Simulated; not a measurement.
# How long does CCSD(T) take for SnSi2H3O?

SnSi2H3O has 7 atoms, and is taken here as neutral and with spin multiplicity 2. A run at the CCSD(T)/def2-SVP level (91 basis functions) needed 22 s, on 2 threads of an Intel Xeon Platinum 8259CL (Cascade Lake).

Neighbour distances: Sn–Si 2.57 to 2.71 Å, Si–Si 2.65 Å, Si–O 1.66 to 1.74 Å, Si–H 1.50 to 1.51 Å. Single points, run with an electronic-structure code. Settings: unrestricted; core potential. Each one ran with 2 threads of an Intel Xeon Platinum 8259CL (Cascade Lake).

| Method | Basis | Energy (hartree) | Correlation energy (hartree) | Dipole (D) | Wall time | Notes |
| --- | --- | --- | --- | --- | --- | --- |
| PBE0 | def2-TZVPD (209 functions) | −870.09165 | – | 1.01 | 17 s | also forces |
| MP2 | def2-TZVPP (207 functions) | −868.68693 | −0.76574 | – | 18 s | 15 frozen orbitals |
| CCSD(T) | def2-SVP (91 functions) | −868.11460 | −0.51140 | – | 22 s | 15 frozen orbitals |

No ratio to PBE0/def2-TZVPD is drawn for MP2/def2-TZVPP or CCSD(T)/def2-SVP, since the runs differ in settings.

The CCSD(T)/def2-SVP run was launched with `dft run input.yaml --threads 2 --pin off --max-ram 4350MiB --events-out events.jsonl --progress --plain --runs-dir runs`.

Times are wall-clock times, each measured once on a shared host, where other jobs can slow it. The program was a development build of December 2026, and later builds may differ in speed. Unless noted, its times include a search for a lower state from other starts. Results belong to these settings; their convergence is not shown here.
